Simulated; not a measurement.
# Timings for C3H3O: PBE, CCSD(T) and more

C3H3O has 7 atoms, and is taken here with a charge of −1 and with spin multiplicity 1. A run at the CCSD(T)/def2-TZVPPD level (202 basis functions) finished in 76 s, on 2 threads of an Arm Neoverse V1.

Neighbour distances: C–O 1.14 Å, C–C 1.23 Å, C–H 1.07 Å, H–H 0.76 Å. No bond of normal length joins C2H, CO and H2, which come within 2.40 Å. Single points, run with an electronic-structure code. Settings: def2-TZVPPD (202 functions). Each one ran with 2 threads of an Arm Neoverse V1.

| Method | Energy (hartree) | Correlation energy (hartree) | HOMO–LUMO gap (eV) | Wall time | Notes |
| --- | --- | --- | --- | --- | --- |
| PBE-D4 | −191.06079 | – | – | 2.2 s |  |
| r²SCAN-D4 | −191.17753 | – | – | 4.0 s |  |
| B3LYP-D4 | −191.30966 | – | – | 2.9 s |  |
| PBE0-D4 | −191.05690 | – | 5.51 | 2.8 s |  |
| ωB97M-V | −191.22759 | – | – | 9.5 s |  |
| CCSD(T) | −190.91618 | −0.76348 | – | 76 s | 4 frozen orbitals |

On like hardware and at like settings, r²SCAN-D4 took about 1.9 times as long as PBE-D4, ωB97M-V about 4.4 times and CCSD(T) about 35 times.

The CCSD(T) run was launched with `dft run in.yaml --threads 2 --pin off --events-out ev --progress --plain --max-ram 4352MiB`.

Times are wall-clock times, each measured once on a shared host, where other jobs can slow it. The program was a development build of December 2026, and later builds may differ in speed. Unless noted, its times include a search for a lower state from other starts. Results belong to these settings; their convergence is not shown here.
